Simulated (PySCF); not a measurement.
# How long does PBE0 take for C5H4F2N2O?

C5H4F2N2O (SMILES CC(=O)NC(C#N)=C(F)F) has 14 atoms, and is taken here as neutral and with spin multiplicity 1. An NMR calculation at the PBE0/pcSseg-1 level (190 basis functions) took 77 s in PySCF, on 1 thread of an Intel Xeon at 2.5 GHz. Every run below took under five minutes.

Neighbour distances include: C–F 1.32 to 1.33 Å, C–O 1.20 Å, C–N 1.14 to 1.39 Å, C–C 1.34 to 1.51 Å. NMR calculation, computed with PySCF 2.14.0 (with in-house routines). Settings: pcSseg-1 (190 functions); density fitting. PBE0 took 77 s on 1 thread of an Intel Xeon at 2.5 GHz. Result: mean C shielding 75.0 ppm, mean H shielding 28.88 ppm, HOMO–LUMO gap 5.97 eV.

Another geometry was used too. Neighbour distances include: C–F 1.32 to 1.34 Å, C–O 1.20 Å, C–N 1.14 to 1.39 Å, C–C 1.34 to 1.51 Å. NMR calculation, computed with PySCF 2.14.0 (with in-house routines). Settings: pcSseg-1 (190 functions); density fitting; continuum solvent, dimethylsulfoxide. B3LYP took 21 s on 1 thread of an Arm Neoverse V2. Result: mean C shielding 66.5 ppm, mean H shielding 28.56 ppm, HOMO–LUMO gap 5.38 eV.

Each time is the wall time of a single run on a host shared with other jobs, which makes it rough. The results hold for the settings shown, and need not be converged.
